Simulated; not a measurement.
# Timings for CH7HfNO3: MP2 and CCSD(T)

CH7HfNO3 has 13 atoms, and is taken here as neutral and with spin multiplicity 1. A run at the CCSD(T)/def2-SVP level (137 basis functions) took 74 s, on 2 threads of an Intel Xeon Platinum 8259CL (Cascade Lake). Every run below took under five minutes.

Neighbour distances include: Hf–O 1.93 to 2.05 Å, Hf–N 2.26 Å, N–O 1.41 Å, C–N 1.45 Å. Single points, run with an electronic-structure code. Settings: core potential. Hardware for each run: 2 threads of an Intel Xeon Platinum 8259CL (Cascade Lake).

| Method | Basis | Energy (hartree) | Correlation energy (hartree) | Wall time | Notes |
| --- | --- | --- | --- | --- | --- |
| MP2 | def2-TZVPP (309 functions) | −370.18244 | −1.44235 | 22 s | 5 frozen orbitals |
| CCSD(T) | def2-SVP (137 functions) | −369.50759 | −1.18103 | 74 s | 5 frozen orbitals |

No cost ratio is given, since the runs differ in settings.

The CCSD(T)/def2-SVP run was launched with `dft run input.yaml --threads 2 --pin off --max-ram 6090MiB --events-out events.jsonl --progress --plain --runs-dir runs`.

Times are wall-clock times, each measured once on a host shared with other jobs, which makes it rough. The times of the program are those of a development build of December 2026. Unless noted, its times include a search for a lower state from other starts. The results hold for the settings shown, and need not be converged.
